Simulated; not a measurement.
# Timings for C8H18F2Sn: LDA, CCSD(T) and more

C8H18F2Sn (SMILES CC(C)[CH2][Sn]([F])([F])[CH2]C(C)C) has 29 atoms, and is taken here as neutral and with spin multiplicity 1. A run at the CCSD(T)/def2-TZVPP level (612 basis functions) finished in 1.7 min, on one NVIDIA H100 GPU and 11 threads of an AMD EPYC 7R13 (Zen 3). Every run below took under five minutes.

Neighbour distances: Sn–F 1.93 Å, Sn–C 2.13 Å, C–C 1.52 to 1.53 Å, C–H 1.09 to 1.10 Å. Single points, computed with an electronic-structure code. Settings: core potential. Hardware for each run: one NVIDIA H100 GPU and 11 threads of an AMD EPYC 7R13 (Zen 3).

| Method | Basis | Energy (hartree) | Correlation energy (hartree) | HOMO–LUMO gap (eV) | Dipole (D) | Wall time | Notes |
| --- | --- | --- | --- | --- | --- | --- | --- |
| LDA | def2-TZVPP (612 functions) | −725.36645 | – | 5.28 | – | 3.0 s |  |
| revPBE-D4 | def2-TZVPP (612 functions) | −729.92218 | – | 5.46 | – | 3.3 s |  |
| B97M-V | def2-TZVPP (612 functions) | −729.92314 | – | 5.89 | – | 5.5 s |  |
| r²SCAN-D4 | def2-TZVPP (612 functions) | −729.78664 | – | 5.96 | 4.77 | 6.0 s | also forces |
| HSE06-D4 | def2-TZVPP (612 functions) | −729.38919 | – | 6.80 | – | 4.1 s |  |
| PBE0-D4 | def2-TZVPP (612 functions) | −729.42089 | – | 7.56 | – | 3.0 s |  |
| r²SCAN0-D4 | def2-TZVPP (612 functions) | −729.70771 | – | 7.93 | – | 4.3 s |  |
| PBE-QIDH | def2-TZVPP (612 functions) | −729.14633 | – | – | – | 9.0 s | 14 frozen orbitals |
| MP2 | def2-QZVPP (1192 functions) | −728.56199 | −2.59583 | – | – | 8.5 s | 14 frozen orbitals |
| RPA@PBE | def2-TZVPP (612 functions) | −729.38532 | −3.57553 | – | – | 8.0 s | 14 frozen orbitals |
| CCSD(T) | def2-TZVPP (612 functions) | −728.34500 | −2.40610 | – | – | 1.7 min | 14 frozen orbitals |

No ratio to LDA/def2-TZVPP is drawn for the higher levels, because of different settings or a GPU on a shared host.

The CCSD(T)/def2-TZVPP run was launched with `dft run in.yaml --threads 11 --pin off --events-out ev --progress --plain --max-ram 174080MiB --backend cuda --devices 0, --max-vram 75GiB`.

Times are wall-clock times, each measured once on a host shared with other jobs, which makes it rough. The times of the program are those of a development build of December 2026. Unless noted, its times include a search for a lower state from other starts. Results belong to these settings; their convergence is not shown here.
